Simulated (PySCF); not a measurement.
# How long does PBE0 take for C4H2NO3S?

C4H2NO3S (SMILES N#CC1=C(S(=O)(=O)[O-])C1) has 11 atoms, and is taken here with a charge of −1 and with spin multiplicity 1. An NMR calculation at the PBE0/pcSseg-1 level (170 basis functions) finished in 62 s in PySCF, on 1 thread of an Intel Xeon at 2.5 GHz. Every run below took under five minutes.

Neighbour distances include: S–O 1.44 to 1.47 Å, C–S 1.78 Å, C–N 1.13 Å, C–C 1.37 to 1.48 Å. TDDFT calculation with polarisability, computed with PySCF 2.14.0 (with in-house routines). Settings: def2-SVPD (212 functions); density fitting. CAM-B3LYP (5 singlets and 2 triplets) took 94 s on 1 thread of an Intel Xeon at 2.5 GHz. Result: lowest singlet excitation 3.75 eV, HOMO–LUMO gap 6.76 eV.

The geometry is the same as above. NMR calculation with field gradients, computed with PySCF 2.14.0 (with in-house routines). Settings: pcSseg-1 (170 functions); density fitting. PBE0 took 62 s on 1 thread of an Intel Xeon at 2.5 GHz. Result: mean C shielding 81.3 ppm, mean H shielding 29.89 ppm, HOMO–LUMO gap 4.15 eV.

Times are wall-clock times, each measured once on a shared host, where other jobs can slow it. The results hold for the settings shown, and need not be converged.
